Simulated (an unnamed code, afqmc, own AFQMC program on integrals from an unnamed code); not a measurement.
# The cost of calculations on CH3N2

CH3N2 has 6 atoms, and is taken here as neutral and with spin multiplicity 2. A run at the CCSD(T)/def2-QZVPP level (261 basis functions) finished in 21 s in the unnamed code, on one NVIDIA H100 GPU and 1 thread of an AMD EPYC 7R13 (Zen 3).

Neighbour distances: C–N 1.16 Å, N–H 1.01 Å. No bond of normal length joins NH3 and CN, which come within 1.42 Å. The geometry need not be a minimum. Single points, computed with the unnamed code.

| Method | Basis | Energy (hartree) | Correlation energy (hartree) | Wall time | Hardware | Notes |
| --- | --- | --- | --- | --- | --- | --- |
| PBE | cc-pVDZ (57 functions) | −149.10218 | – | 1.5 s | 1 thread, AMD EPYC 7R13 (Zen 3) | unrestricted |
| r²SCAN | cc-pVDZ (57 functions) | −149.19677 | – | 2.8 s | 1 thread, AMD EPYC 7R13 (Zen 3) | unrestricted |
| HF | cc-pVDZ (57 functions) | −148.38284 | – | 0.94 s | 1 thread, AMD EPYC 7R13 (Zen 3) | unrestricted |
| B3LYP | cc-pVDZ (57 functions) | −149.27829 | – | 1.2 s | 1 thread, AMD EPYC 7R13 (Zen 3) | unrestricted |
| PBE0 | cc-pVDZ (57 functions) | −149.09796 | – | 1.3 s | 1 thread, AMD EPYC 7R13 (Zen 3) | unrestricted |
| ωB97M-V | cc-pVDZ (57 functions) | −149.21071 | – | 4.6 s | 1 thread, AMD EPYC 7R13 (Zen 3) | unrestricted |
| PBE-QIDH | cc-pVDZ (57 functions) | −149.03322 | – | 2.6 s | 1 thread, AMD EPYC 7R13 (Zen 3) | 3 frozen orbitals; unrestricted |
| RPA@PBE | cc-pVDZ (57 functions) | −149.08097 | −0.74374 | 2.1 s | 1 thread, AMD EPYC 7R13 (Zen 3) | 3 frozen orbitals; unrestricted |
| SC-NEVPT2(3,3) | cc-pVDZ (57 functions) | −148.83726 | – | 7.0 s | 1 thread, AMD EPYC 7R13 (Zen 3) | frozen core; restricted open-shell |
| CCSD(T) | cc-pVDZ (57 functions) | −148.87821 | −0.49537 | 11 s | 1 thread, AMD EPYC 7R13 (Zen 3) | 3 frozen orbitals; unrestricted |
| CCSD(T) | def2-QZVPP (261 functions) | −149.07165 | −0.63345 | 21 s | 1 × NVIDIA H100 + 1 thread, AMD EPYC 7R13 (Zen 3) | 3 frozen orbitals; unrestricted |
| CCSDT(Q) | cc-pVDZ (57 functions) | −148.88248 | −0.49964 | 10 s | 1 × NVIDIA H100 + 1 thread, AMD EPYC 7R13 (Zen 3) | 3 frozen orbitals; unrestricted |

No ratio to PBE/cc-pVDZ is drawn for the higher levels, because of different hardware or settings or searches for a lower state. ⟨S²⟩ of the unrestricted determinant reaches 1.08, against 0.75 for a pure spin state. CCSDT(Q)/cc-pVDZ lies 4.27 millihartree below CCSD(T)/cc-pVDZ. The T1 diagnostic reaches 0.058, so coupled cluster is less dependable here than usual.

The geometry is the same as above. Single point, run with afqmc (an in-house AFQMC program). Settings: cc-pVDZ (57 functions); unrestricted; 17 correlated electrons; integrals made beforehand; AFQMC/CISD (phaseless, with the CISD trial state; statistical error 0.42 millihartree). Result: energy −148.88192 hartree.

The CCSD(T)/def2-QZVPP run was launched with `dft run in.yaml --threads 1 --pin off --events-out ev --progress --plain --max-ram 16896MiB --backend cuda --devices 0, --max-vram 18GiB`.

Times are wall-clock times, each measured once on a host shared with other jobs, which makes it rough. Other jobs may have used the GPU too. The unnamed code was a development build of December 2026, and later builds may differ in speed. Unless noted, its times include a search for a lower state from other starts. The results hold for the settings shown, and need not be converged.
